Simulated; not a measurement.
# The cost of calculations on C4H3BrF2O

C4H3BrF2O (SMILES FC1=C(Br)C(F)OC1) has 11 atoms, and is taken here as neutral and with spin multiplicity 3, which need not be its ground state. A run at the PBE0/def2-SVPD level (214 basis functions) took 14 s, on 4 threads of an Arm Neoverse V1. Every run below took under a minute.

Neighbour distances include: C–Br 1.85 Å, C–F 1.31 to 1.37 Å, C–O 1.39 to 1.41 Å, C–C 1.33 to 1.50 Å. Single point, computed with an electronic-structure code. Settings: def2-SVPD (214 functions); unrestricted. PBE0 took 14 s on 4 threads of an Arm Neoverse V1. Result: energy −3001.75847 hartree.

Another geometry was used too. Neighbour distances include: C–Br 1.86 Å, C–F 1.32 to 1.39 Å, C–O 1.38 to 1.42 Å, C–C 1.33 to 1.51 Å. Single point, computed with an electronic-structure code. Settings: def2-SVP (145 functions); unrestricted; no search from other starts. r²SCAN-D4 took 5.1 s on 4 threads of an Arm Neoverse V1. Result: energy −3002.25088 hartree.

The PBE0/def2-SVPD run was launched with `dft run input.yaml --threads 4 --pin off --max-ram 7830MiB --events-out events.jsonl --progress --plain --runs-dir runs`.

Times are wall-clock times, each measured once on a shared host, where other jobs can slow it. The times of the program are those of a development build of December 2026. Unless noted, its times include a search for a lower state from other starts. The results hold for the settings shown, and need not be converged.
